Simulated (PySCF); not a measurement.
# Timings for C3H5F3OSi: OPBE and PBE0

C3H5F3OSi (SMILES CO[SiH2]C(F)=C(F)F) has 13 atoms, and is taken here as neutral and with spin multiplicity 1. A TDDFT calculation at the PBE0/def2-SVPD level (216 basis functions) took 26 s in PySCF, on 1 thread of an Intel Xeon 6975P-C (Granite Rapids).

Neighbour distances include: Si–O 1.61 Å, Si–C 1.89 Å, C–F 1.33 to 1.35 Å, C–O 1.40 Å. TDDFT calculation with polarisability and fields on a grid, computed with PySCF 2.14.0 (with in-house routines). Settings: def2-SVPD (216 functions); density fitting. PBE0 (6 singlets and 2 triplets) took 26 s on 1 thread of an Intel Xeon 6975P-C (Granite Rapids). Result: lowest singlet excitation 5.81 eV, HOMO–LUMO gap 7.15 eV.

Neighbour distances include: Si–O 1.61 Å, Si–C 1.89 Å, C–F 1.33 to 1.35 Å, C–O 1.40 Å. NMR calculation with field gradients and a triplet excitation, computed with PySCF 2.14.0 (with in-house routines). Settings: MINI (49 functions); density fitting. OPBE took 13 s on 1 thread of an Arm Neoverse N1. Result: mean C shielding 128.2 ppm, mean H shielding 27.34 ppm, HOMO–LUMO gap 4.87 eV.

Each time is the wall time of a single run on a shared host, where other jobs can slow it. The results hold for the settings shown, and need not be converged.
